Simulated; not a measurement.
# What r²SCAN and CCSD(T) cost for C2H2AlP

C2H2AlP has 6 atoms, and is taken here as neutral and with spin multiplicity 1. A run at the CCSD(T)/def2-TZVP level (148 basis functions) took 32 s, on 1 thread of an Arm Neoverse V1.

Neighbour distances include: Al–P 2.45 Å, C–P 1.69 to 2.04 Å, Al–C 2.02 Å, C–C 1.42 Å. Single points, computed with an electronic-structure code. Each one ran with 1 thread of an Arm Neoverse V1.
- r²SCAN-D4 (def2-SVP, 74 functions; no search from other starts): 2.4 s; energy −660.76726 hartree
- HF (STO-3G, 30 functions): 0.18 s; energy −651.73371 hartree

No cost ratio is given, since the runs differ in settings.

Another geometry was used too. Neighbour distances include: Al–P 2.48 Å, C–P 1.74 to 2.10 Å, Al–C 2.05 Å, C–C 1.40 Å. Single point, computed with an electronic-structure code. Settings: def2-TZVP (148 functions). CCSD(T) (12 frozen orbitals) took 32 s on 1 thread of an Arm Neoverse V1. Result: energy −660.07681 hartree, correlation energy −0.58261 hartree.

The CCSD(T)/def2-TZVP run was launched with `dft run input.yaml --threads 1 --pin off --max-ram 2610MiB --events-out events.jsonl --progress --plain --runs-dir runs`.

Each time is the wall time of a single run on a host shared with other jobs, which makes it rough. The program was a development build of December 2026, and later builds may differ in speed. Unless noted, its times include a search for a lower state from other starts. Results belong to these settings; their convergence is not shown here.
